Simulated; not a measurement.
# How long does r²SCAN take for Ru11O24?

The system is a supercell of composition Ru11O24. A run at the r²SCAN level (35 atoms, 3×3×2 k mesh) finished in 22 s, on one NVIDIA H100 GPU and 2 threads of an AMD EPYC 7R13 (Zen 3). Every run below took under a minute.

Cell: 35 atoms, edges of 6.397, 6.397 and 9.355 Å, angles of 90°, 10.94 Å³ per atom. Single points with forces, computed with an electronic-structure code. Settings: a 3×3×2 k mesh; no spin polarisation. Hardware for each run: one NVIDIA H100 GPU and 2 threads of an AMD EPYC 7R13 (Zen 3).

| Method | Basis | Gap (eV) | Largest force (eV/Å) | Wall time |
| --- | --- | --- | --- | --- |
| LDA | PAW, 420 eV | none | 0.712 | 30 s |
| PBEsol | PAW, 420 eV | none | 0.407 | 24 s |
| r²SCAN | PAW, 500 eV | none | 0.285 | 22 s |

No ratio to LDA is drawn for r²SCAN, since the runs differ in settings. A busy host probably lengthened the runs of LDA, PBEsol and r²SCAN.

Each time is the wall time of a single run on a shared host, where other jobs can slow it. Other jobs may have used the GPU too. The program was a development build of December 2026, and later builds may differ in speed. The results hold for the settings shown, and need not be converged.
